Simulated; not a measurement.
# What PBE-QIDH and r²SCAN50 cost for SbH2OBr

SbH2OBr (SMILES [OH][SbH][Br]) has 5 atoms, and is taken here as neutral and with spin multiplicity 3, which need not be its ground state. A run at the r²SCAN50/x2c-TZVPPall level (167 basis functions) took 56 s, on 2 threads of an Arm Neoverse V2.

Neighbour distances: Sb–Br 2.52 Å, Sb–O 1.96 Å, Sb–H 1.71 Å, O–H 0.96 Å. Single points with forces, computed with an electronic-structure code. Each one ran with 2 threads of an Arm Neoverse V2.

| Method | Basis | Energy (hartree) | Dipole (D) | Wall time | Notes |
| --- | --- | --- | --- | --- | --- |
| r²SCAN50 | x2c-TZVPPall (167 functions) | −9163.44294 | 2.43 | 56 s | restricted open-shell |
| PBE-QIDH | STO-3G (52 functions) | −8873.49768 | – | 5.5 s | 28 frozen orbitals; unrestricted |

No ratio is drawn from the two times, since the runs differ in settings.

The r²SCAN50/x2c-TZVPPall run was launched with `dft run in.yaml --threads 2 --pin off --events-out ev --progress --plain --max-ram 4352MiB`.

Each time is the wall time of a single run on a host shared with other jobs, which makes it rough. The program was a development build of December 2026, and later builds may differ in speed. Unless noted, its times include a search for a lower state from other starts. The results hold for the settings shown, and need not be converged.
